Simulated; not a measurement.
# What r²SCAN and PBE0 cost for GaNH6O

GaNH6O has 9 atoms, and is taken here as neutral and with spin multiplicity 1. A geometry optimisation at the PBE0/def2-SVPD level (129 basis functions) took 16 s, on 4 threads of an Arm Neoverse V1. Every run below took under a minute.

Neighbour distances at the start include: Ga–O 1.80 Å, Ga–N 1.81 Å, Ga–H 1.55 Å, O–H 0.96 Å. No bond of normal length joins GaNH4O and H2, which come within 2.22 Å. Geometry optimisation, run with an electronic-structure code. Settings: def2-SVPD (129 functions). PBE0 took 16 s on 4 threads of an Arm Neoverse V1. Result: energy −2057.71564 hartree, dipole 2.30 D.

Neighbour distances at the start include: Ga–O 1.79 Å, Ga–N 1.81 Å, Ga–H 1.54 Å, O–H 0.97 Å. No bond of normal length joins GaNH4O and H2, which come within 2.22 Å. Geometry optimisation, computed with an electronic-structure code. Settings: def2-SVP (90 functions). r²SCAN took 18 s on 2 threads of an AMD EPYC 9R45 (Zen 5). Result: energy −2058.01954 hartree, dipole 2.78 D.

The PBE0/def2-SVPD run was launched with `dft run input.yaml --threads 4 --pin off --max-ram 5120MiB --backend cpu --events-out ev --progress --plain --runs-dir out`.

Times are wall-clock times, each measured once on a host shared with other jobs, which makes it rough. The times of the program are those of a development build of December 2026. Unless noted, its times include a search for a lower state from other starts. The results hold for the settings shown, and need not be converged.
